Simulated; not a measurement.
# Timings for EuN6H18: PBE, RPA@PBE and more

EuN6H18 has 25 atoms, and is taken here with a charge of +3 and with spin multiplicity 7, which need not be its ground state. A run at the RPA@PBE/def2-SVP level (252 basis functions) finished in 41 s, on 4 threads of an Arm Neoverse V1, building on an earlier run. Every run below took under five minutes.

Neighbour distances: Eu–N 2.60 Å, N–H 1.04 Å. Single points, computed with an electronic-structure code. Settings: unrestricted; no search from other starts; core potential. Each run used 4 threads of an Arm Neoverse V1.
- PBE-D4 (def2-SVP, 252 functions; started from an earlier run): 13 s; energy −1048.29173 hartree
- r²SCAN-D4 (def2-TZVP, 387 functions; started from an earlier run): 1.9 min; energy −1048.87326 hartree
- HF (def2-TZVP, 387 functions): 3.7 min; energy −1044.99391 hartree
- PBE0-D4 (def2-SVP, 252 functions; started from an earlier run): 73 s; energy −1048.24851 hartree
- MP2 (def2-SVP, 252 functions; 10 frozen orbitals; started from an earlier run): 77 s; energy −1046.52624 hartree, correlation energy −1.91928 hartree
- RPA@PBE (def2-SVP, 252 functions; 10 frozen orbitals; started from an earlier run): 41 s; energy −1047.38944 hartree, correlation energy −2.96913 hartree

No ratio to PBE-D4/def2-SVP is drawn for the higher levels, because of different settings or a start from an earlier run. ⟨S²⟩ of the unrestricted determinant reaches 12.23, against 12.00 for a pure spin state.

The RPA@PBE/def2-SVP run was launched with `dft run in.yaml --threads 4 --pin off --events-out ev --progress --plain --max-ram 6963MiB`.

Times are wall-clock times, each measured once on a host shared with other jobs, which makes it rough. The times of the program are those of a development build of December 2026. The results hold for the settings shown, and need not be converged.
